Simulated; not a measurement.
# The cost of calculations on C4H4FNO2

C4H4FNO2 (SMILES COc1nc(F)co1) has 12 atoms, and is taken here as neutral and with spin multiplicity 1. A run at the CCSD(T)/def2-SVP level (132 basis functions) took 55 s, on 2 threads of an Arm Neoverse V2.

Neighbour distances include: C–F 1.32 Å, C–O 1.32 to 1.43 Å, C–N 1.30 to 1.37 Å, C–C 1.36 Å. Single points, run with an electronic-structure code. Each one ran with 2 threads of an Arm Neoverse V2.

| Method | Basis | Energy (hartree) | Correlation energy (hartree) | Wall time | Notes |
| --- | --- | --- | --- | --- | --- |
| MP2 | def2-TZVPP (304 functions) | −459.09541 | −1.53344 | 13 s | 8 frozen orbitals |
| CCSD(T) | def2-SVP (132 functions) | −458.31475 | −1.29657 | 55 s | 8 frozen orbitals |

No ratio is drawn from the two times, since the runs differ in settings.

Another geometry was used too. Neighbour distances include: C–F 1.32 Å, C–O 1.32 to 1.42 Å, C–N 1.30 to 1.36 Å, C–C 1.35 Å. Single point, run with an electronic-structure code. Settings: def2-SVP (132 functions); no search from other starts. r²SCAN-D4 took 3.6 s on 2 threads of an Arm Neoverse V2. Result: energy −459.26250 hartree, HOMO–LUMO gap 5.26 eV.

The CCSD(T)/def2-SVP run was launched with `dft run input.yaml --threads 2 --pin off --max-ram 5220MiB --events-out events.jsonl --progress --plain --runs-dir runs`.

Times are wall-clock times, each measured once on a shared host, where other jobs can slow it. The times of the program are those of a development build of December 2026. Unless noted, its times include a search for a lower state from other starts. Results belong to these settings; their convergence is not shown here.
